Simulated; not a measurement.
# GeSi2H2F: results and run times by method

GeSi2H2F has 6 atoms, and is taken here with a charge of −1 and with spin multiplicity 1. A run at the r²SCAN-D4/def2-SVPD level (125 basis functions) took 3.3 s, on 2 threads of an Intel Xeon Platinum 8259CL (Cascade Lake). Every run below took under ten seconds.

Neighbour distances: Ge–Si 2.58 to 2.67 Å, Si–Si 2.17 Å, Si–F 1.62 Å. No bond of normal length joins GeSi2F, H and H, which come within 2.11 Å. Single points, run with an electronic-structure code. Each run used 2 threads of an Intel Xeon Platinum 8259CL (Cascade Lake).

| Method | Basis | Energy (hartree) | HOMO–LUMO gap (eV) | Wall time | Notes |
| --- | --- | --- | --- | --- | --- |
| r²SCAN-D4 | def2-SVPD (125 functions) | −2756.39335 | 2.02 | 3.3 s | no search from other starts |
| HF | STO-3G (43 functions) | −2721.67563 | – | 0.93 s |  |

No cost ratio is given, since the runs differ in settings.

The r²SCAN-D4/def2-SVPD run was launched with `dft run input.yaml --threads 2 --pin off --max-ram 4350MiB --events-out events.jsonl --progress --plain --runs-dir runs`.

Each time is the wall time of a single run on a shared host, where other jobs can slow it. The program was a development build of December 2026, and later builds may differ in speed. Unless noted, its times include a search for a lower state from other starts. Results belong to these settings; their convergence is not shown here.
